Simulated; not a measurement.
# The cost of calculations on ReO2

ReO2 has 3 atoms, and is taken here with a charge of +1 and with spin multiplicity 1. A run at the PBE0-D4/def2-TZVP level (102 basis functions) finished in 1.4 s, on 4 threads of an Arm Neoverse V2, building on an earlier run. Every run below took under ten seconds.

Neighbour distances: Re–O 1.81 Å, O–O 1.41 Å. Single points, run with an electronic-structure code. Settings: def2-TZVP (102 functions); no search from other starts; core potential; started from an earlier run. Each run used 4 threads of an Arm Neoverse V2.

| Method | Energy (hartree) | HOMO–LUMO gap (eV) | Wall time | Notes |
| --- | --- | --- | --- | --- |
| PBE-D4 | −228.18011 | – | 1.4 s | also forces |
| r²SCAN-D4 | −228.23084 | 0.29 | 1.9 s |  |
| BHLYP-D4 | −228.02636 | 5.15 | 4.0 s |  |
| PBE0-D4 | −228.08895 | 2.49 | 1.4 s |  |
| r²SCANh-D4 | −228.18578 | 1.30 | 3.1 s |  |

No ratio to PBE-D4 is drawn for the higher levels, since the runs differ in settings.

The PBE0-D4 run was launched with `dft run in.yaml --threads 4 --pin off --events-out ev --progress --plain --max-ram 3916MiB`.

Each time is the wall time of a single run on a shared host, where other jobs can slow it. The times of the program are those of a development build of December 2026. The results hold for the settings shown, and need not be converged.
